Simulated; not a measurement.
Sn3H6O9 at 3 levels of theory: results, times and hardware

Sn3H6O9 has 18 atoms, and is taken here with a charge of +1 and with spin multiplicity 2. A run at the B3LYP-D4/def2-SVP level (234 basis functions) needed 18 s, on 4 threads of an Arm Neoverse V2, building on an earlier run. Every run below took under a minute.

Neighbour distances: Sn–O 1.87 to 2.38 Å, O–O 1.42 to 1.46 Å, Sn–H 1.71 Å, O–H 0.97 to 1.04 Å. Single points, computed with an electronic-structure code. Settings: def2-SVP (234 functions); unrestricted; no search from other starts; core potential. Each one ran with 4 threads of an Arm Neoverse V2.

Method    Energy (hartree)  Wall time  Notes
PBE-D4    −1321.88982       13 s       started from an earlier run
B3LYP-D4  −1322.75238       18 s       started from an earlier run
PBE0-D4   −1321.81383       26 s

No ratio to PBE-D4 is drawn for B3LYP-D4 or PBE0-D4, because of different settings or a start from an earlier run.

The B3LYP-D4 run was launched with:
    dft run in.yaml --threads 4 --pin off --events-out ev --progress --plain --max-ram 6963MiB

Times are wall-clock times, each measured once on a shared host, where other jobs can slow it. The times of the program are those of a development build of December 2026. The results hold for the settings shown, and need not be converged.
